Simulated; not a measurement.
# Timings for AlAsH2: PBE, CCSDTQ and more

AlAsH2 has 4 atoms, and is taken here as neutral and with spin multiplicity 5, which need not be its ground state. A run at the CCSDTQ/cc-pVDZ level (55 basis functions) needed 42 s, on one NVIDIA H100 GPU and 2 threads of an AMD EPYC 7R13 (Zen 3). Every run below took under a minute.

Neighbour distances: Al–As 2.47 Å, As–H 1.53 Å, Al–H 1.61 Å. Single points, run with an electronic-structure code.

| Method | Basis | Energy (hartree) | Correlation energy (hartree) | Wall time | Hardware | Notes |
| --- | --- | --- | --- | --- | --- | --- |
| PBE | cc-pVTZ (105 functions) | −2478.88474 | – | 8.5 s | 1 × NVIDIA H100 + 2 threads, AMD EPYC 7R13 (Zen 3) | unrestricted |
| r²SCAN | cc-pVTZ (105 functions) | −2479.32742 | – | 11 s | 1 × NVIDIA H100 + 2 threads, AMD EPYC 7R13 (Zen 3) | unrestricted |
| HF | cc-pVTZ (105 functions) | −2477.18978 | – | 1.9 s | 1 thread, AMD EPYC 7R13 (Zen 3) | unrestricted |
| B3LYP | cc-pVTZ (105 functions) | −2479.42026 | – | 9.5 s | 1 × NVIDIA H100 + 2 threads, AMD EPYC 7R13 (Zen 3) | unrestricted |
| PBE0 | cc-pVTZ (105 functions) | −2478.97460 | – | 10 s | 1 × NVIDIA H100 + 2 threads, AMD EPYC 7R13 (Zen 3) | unrestricted |
| ωB97M-V | cc-pVTZ (105 functions) | −2479.19859 | – | 14 s | 1 × NVIDIA H100 + 2 threads, AMD EPYC 7R13 (Zen 3) | unrestricted |
| B2PLYP | cc-pVTZ (105 functions) | −2478.82019 | – | 13 s | 1 × NVIDIA H100 + 2 threads, AMD EPYC 7R13 (Zen 3) | 19 frozen orbitals; unrestricted |
| RPA@PBE | cc-pVTZ (105 functions) | −2477.50630 | −0.35524 | 12 s | 1 × NVIDIA H100 + 2 threads, AMD EPYC 7R13 (Zen 3) | 19 frozen orbitals; unrestricted |
| CCSD(T) | cc-pVTZ (105 functions) | −2477.38222 | −0.19241 | 12 s | 1 × NVIDIA H100 + 2 threads, AMD EPYC 7R13 (Zen 3) | 19 frozen orbitals; unrestricted |
| CCSDT(Q) | cc-pVTZ (105 functions) | −2477.38432 | −0.19451 | 30 s | 1 × NVIDIA H100 + 2 threads, AMD EPYC 7R13 (Zen 3) | 19 frozen orbitals; unrestricted |
| CCSDTQ | cc-pVDZ (55 functions) | −2477.26516 | −0.16497 | 42 s | 1 × NVIDIA H100 + 2 threads, AMD EPYC 7R13 (Zen 3) | 19 frozen orbitals; restricted open-shell |

No ratio to PBE/cc-pVTZ is drawn for the higher levels, because of different settings or searches for a lower state. CCSDT(Q)/cc-pVTZ lies 2.10 millihartree below CCSD(T)/cc-pVTZ.

The CCSDTQ/cc-pVDZ run was launched with `dft run in.yaml --threads 2 --pin off --events-out ev --progress --plain --max-ram 24576MiB --backend cuda --devices 0, --max-vram 18GiB`.

Times are wall-clock times, each measured once on a shared host, where other jobs can slow it. Other jobs may have used the GPU too. The times of the program are those of a development build of December 2026. Unless noted, its times include a search for a lower state from other starts. The results hold for the settings shown, and need not be converged.
